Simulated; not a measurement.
# Timings for PdGeS3: PBEsol and r²SCAN

The system is a crystal of composition PdGeS3. A run at the r²SCAN level (10 atoms, 8×8×4 k mesh) needed 4.0 min, on 2 threads of an Arm Neoverse N1. Every run below took under ten minutes.

Cell: 10 atoms, space group C2/m, edges of 3.472, 7.582 and 9.321 Å, angles of 106.7°, 90° and 103.2°, 22.81 Å³ per atom. Single points with forces, stress, Bader charges and fields on a grid, run with an electronic-structure code. Settings: an 8×8×4 k mesh; no spin polarisation. Each one ran with 2 threads of an Arm Neoverse N1.

| Method | Basis | Gap (eV) | Pressure (GPa) | Largest force (eV/Å) | Wall time |
| --- | --- | --- | --- | --- | --- |
| PBEsol | PAW, 420 eV | 1.24 | −0.9 | 0.373 | 2.1 min |
| r²SCAN | PAW, 500 eV | 1.52 | 0.0 | 0.018 | 4.0 min |

No cost ratio is given, since the runs differ in settings.

Starting cell: 10 atoms, space group C2/m, edges of 7.402, 7.402 and 9.109 Å, angles of 105.7°, 105.7° and 27.1°, 21.81 Å³ per atom. Relaxation of cell and atoms, run with an electronic-structure code. Further output: fields on a grid. Settings: plane waves to 500 eV with PAW; an 8×8×4 k mesh; no spin polarisation. r²SCAN+rVV10 took 6.2 min on 4 threads of an Arm Neoverse V1. Result: relaxed volume 21.41 Å³/atom, gap 1.35 eV.

The r²SCAN run was launched with `dft run input.yaml --threads 2 --pin off --max-ram 4096MiB --backend cpu --events-out ev --progress --plain --runs-dir out`.

Each time is the wall time of a single run on a host shared with other jobs, which makes it rough. The times of the program are those of a development build of December 2026. Gaps are read on the k mesh, which can miss the band edges. The results hold for the settings shown, and need not be converged.
